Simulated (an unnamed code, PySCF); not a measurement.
# ClF3 at 17 levels of theory: results, times and hardware

ClF3 has 4 atoms, and is taken here as neutral and with spin multiplicity 1. A run at the CCSDT(Q)/cc-pV(T+d)Z level (129 basis functions) needed 7.8 min in the unnamed code, on one NVIDIA H100 GPU and 2 threads of an AMD EPYC 7R13 (Zen 3).

Neighbour distances: Cl–F 1.64 to 1.72 Å. Single points, run with the unnamed code.

| Method | Basis | Energy (hartree) | Correlation energy (hartree) | HOMO–LUMO gap (eV) | Wall time | Hardware | Notes |
| --- | --- | --- | --- | --- | --- | --- | --- |
| PBE | cc-pV(Q+d)Z (229 functions) | −759.25013 | – | 2.87 | 14 s | 1 × NVIDIA H100 + 2 threads, AMD EPYC 7R13 (Zen 3) |  |
| B97M-V | cc-pV(Q+d)Z (229 functions) | −759.45246 | – | – | 13 s | 1 × NVIDIA H100 + 2 threads, AMD EPYC 7R13 (Zen 3) |  |
| r²SCAN | cc-pV(Q+d)Z (229 functions) | −759.54403 | – | – | 12 s | 1 × NVIDIA H100 + 2 threads, AMD EPYC 7R13 (Zen 3) |  |
| HF | cc-pV(Q+d)Z (229 functions) | −757.69325 | – | – | 20 s | 1 thread, AMD EPYC 7R13 (Zen 3) | unrestricted |
| B3LYP | cc-pV(Q+d)Z (229 functions) | −759.70158 | – | – | 14 s | 1 × NVIDIA H100 + 2 threads, AMD EPYC 7R13 (Zen 3) |  |
| PBE0 | cc-pV(Q+d)Z (229 functions) | −759.25119 | – | 5.84 | 13 s | 1 × NVIDIA H100 + 2 threads, AMD EPYC 7R13 (Zen 3) |  |
| ωB97M-V | cc-pV(Q+d)Z (229 functions) | −759.58792 | – | 10.70 | 16 s | 1 × NVIDIA H100 + 2 threads, AMD EPYC 7R13 (Zen 3) |  |
| B2PLYP | cc-pV(Q+d)Z (229 functions) | −759.42498 | – | – | 16 s | 1 × NVIDIA H100 + 2 threads, AMD EPYC 7R13 (Zen 3) | 8 frozen orbitals |
| RPA@PBE | cc-pV(Q+d)Z (229 functions) | −759.30276 | −1.68408 | – | 14 s | 1 × NVIDIA H100 + 2 threads, AMD EPYC 7R13 (Zen 3) | 8 frozen orbitals |
| CCSD(T) | cc-pV(Q+d)Z (229 functions) | −758.83589 | −1.14263 | – | 7.0 s | 1 × NVIDIA H100 + 2 threads, AMD EPYC 7R13 (Zen 3) | 8 frozen orbitals |
| BCCD(T) | cc-pV(Q+d)Z (229 functions) | −758.83663 | −1.14337 | – | 12 s | 1 × NVIDIA H100 + 2 threads, AMD EPYC 7R13 (Zen 3) | 8 frozen orbitals |
| CCSDT(Q) | cc-pV(T+d)Z (129 functions) | −758.71049 | −1.05098 | – | 7.8 min | 1 × NVIDIA H100 + 2 threads, AMD EPYC 7R13 (Zen 3) | 8 frozen orbitals |
| full CI | STO-3G (24 functions) | −748.38183 | – | – | 0.73 s | 1 thread, AMD EPYC 7R13 (Zen 3) | 8 frozen orbitals |

No ratio to PBE/cc-pV(Q+d)Z is drawn for the higher levels, because of different hardware or settings or a GPU on a shared host. A busy host probably lengthened several of these runs.

Another geometry was used too. Neighbour distances: Cl–F 1.59 to 1.69 Å. Single points, computed with PySCF 2.14.0. Settings: density fitting. Each run used 1 thread of an Intel Xeon at 2.3 GHz.

| Method | Basis | Energy (hartree) | Correlation energy (hartree) | HOMO–LUMO gap (eV) | Dipole (D) | Notes |
| --- | --- | --- | --- | --- | --- | --- |
| PBE-D4 | def2-TZVPP (135 functions) | −759.22753 | – | 3.15 | 0.60 |  |
| r²SCAN-D4 | def2-TZVPP (135 functions) | −759.52176 | – | 3.64 | 0.58 |  |
| PBE0-D4 | def2-TZVPP (135 functions) | −759.23157 | – | 6.15 | 0.62 |  |
| B2PLYP | def2-TZVPP (135 functions) | −759.37267 | – | – | – | 8 frozen orbitals |
| MP2 | def2-QZVPP (241 functions) | −758.79950 | −1.09334 | – | – | 8 frozen orbitals |
| CCSD(T) | def2-TZVPP (135 functions) | −758.71610 | −1.03940 | – | – | 8 frozen orbitals |

The CCSDT(Q)/cc-pV(T+d)Z run was launched with `dft run in.yaml --threads 2 --pin off --events-out ev --progress --plain --max-ram 49920MiB --backend cuda --devices 0, --max-vram 37GiB`.

Each time is the wall time of a single run on a shared host, where other jobs can slow it. Other jobs may have used the GPU too. The unnamed code was a development build of December 2026, and later builds may differ in speed. Unless noted, its times include a search for a lower state from other starts. Results belong to these settings; their convergence is not shown here.
